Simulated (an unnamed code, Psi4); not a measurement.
# C3H2O: results and run times by method

C3H2O has 6 atoms, and is taken here with a charge of +1 and with spin multiplicity 2. A run at the CCSD(T)/def2-TZVPP level (152 basis functions) finished in 58 s in the unnamed code, on 2 threads of an AMD EPYC 7R32.

Neighbour distances: C–O 1.16 Å, C–C 1.29 to 1.32 Å, C–H 1.09 Å. Single points, run with the unnamed code. Settings: unrestricted. Hardware for each run: 2 threads of an AMD EPYC 7R32.

| Method | Basis | Energy (hartree) | Correlation energy (hartree) | Wall time | Notes |
| --- | --- | --- | --- | --- | --- |
| PBE-D4 | def2-TZVPP (152 functions) | −190.18292 | – | 1.7 s |  |
| r²SCAN-D4 | def2-TZVPP (152 functions) | −190.29863 | – | 4.0 s |  |
| B3LYP-D4 | def2-TZVPP (152 functions) | −190.40550 | – | 2.5 s |  |
| PBE0-D4 | def2-TZVPP (152 functions) | −190.17564 | – | 2.4 s |  |
| ωB97M-V | def2-TZVPP (152 functions) | −190.32894 | – | 7.0 s |  |
| B2PLYP | def2-TZVPP (152 functions) | −190.24992 | – | 5.0 s | 4 frozen orbitals |
| MP2 | def2-QZVPP (288 functions) | −189.99029 | −0.65722 | 16 s | 4 frozen orbitals |
| CCSD(T) | def2-TZVPP (152 functions) | −190.00551 | −0.68032 | 58 s | 4 frozen orbitals |

No ratio to PBE-D4/def2-TZVPP is drawn for the higher levels, because of different settings or searches for a lower state. ⟨S²⟩ of the unrestricted determinant reaches 1.09, against 0.75 for a pure spin state.

Another geometry was used too. Neighbour distances: C–O 1.13 Å, C–C 1.28 to 1.32 Å, C–H 1.09 to 1.10 Å. Single points, computed with Psi4 1.11. Settings: unrestricted.

| Method | Basis | Energy (hartree) | Notes |
| --- | --- | --- | --- |
| mPWPW-D4 | 6-311++G(3df,3pd) (192 functions) | −190.38181 | density fitting |
| B3LYP | 6-31G* (64 functions) | −190.32879 | Cartesian functions |

The CCSD(T)/def2-TZVPP run was launched with `dft run in.yaml --threads 2 --pin off --events-out ev --progress --plain --max-ram 4352MiB`.

Times are wall-clock times, each measured once on a shared host, where other jobs can slow it. The unnamed code was a development build of December 2026, and later builds may differ in speed. Unless noted, its times include a search for a lower state from other starts. Results belong to these settings; their convergence is not shown here.
